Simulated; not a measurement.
# The cost of calculations on GaBSiNH6

GaBSiNH6 has 10 atoms, and is taken here with a charge of +1 and with spin multiplicity 1. A run at the r²SCAN-D4/def2-SVP level (108 basis functions) took 2.4 s, on 2 threads of an Arm Neoverse V2. Every run below took under ten seconds.

Neighbour distances include: Ga–B 2.33 Å, Si–N 1.67 Å, B–N 1.51 Å, Ga–H 1.74 Å. Single points, run with an electronic-structure code. Hardware for each run: 2 threads of an Arm Neoverse V2.

| Method | Basis | Energy (hartree) | HOMO–LUMO gap (eV) | Wall time | Notes |
| --- | --- | --- | --- | --- | --- |
| r²SCAN-D4 | def2-SVP (108 functions) | −2296.78897 | 2.33 | 2.4 s | no search from other starts |
| HF | STO-3G (43 functions) | −2267.85901 | – | 0.80 s |  |

No ratio is drawn from the two times, since the runs differ in settings.

The r²SCAN-D4/def2-SVP run was launched with `dft run input.yaml --threads 2 --pin off --max-ram 4350MiB --events-out events.jsonl --progress --plain --runs-dir runs`.

Times are wall-clock times, each measured once on a host shared with other jobs, which makes it rough. The times of the program are those of a development build of December 2026. Unless noted, its times include a search for a lower state from other starts. Results belong to these settings; their convergence is not shown here.
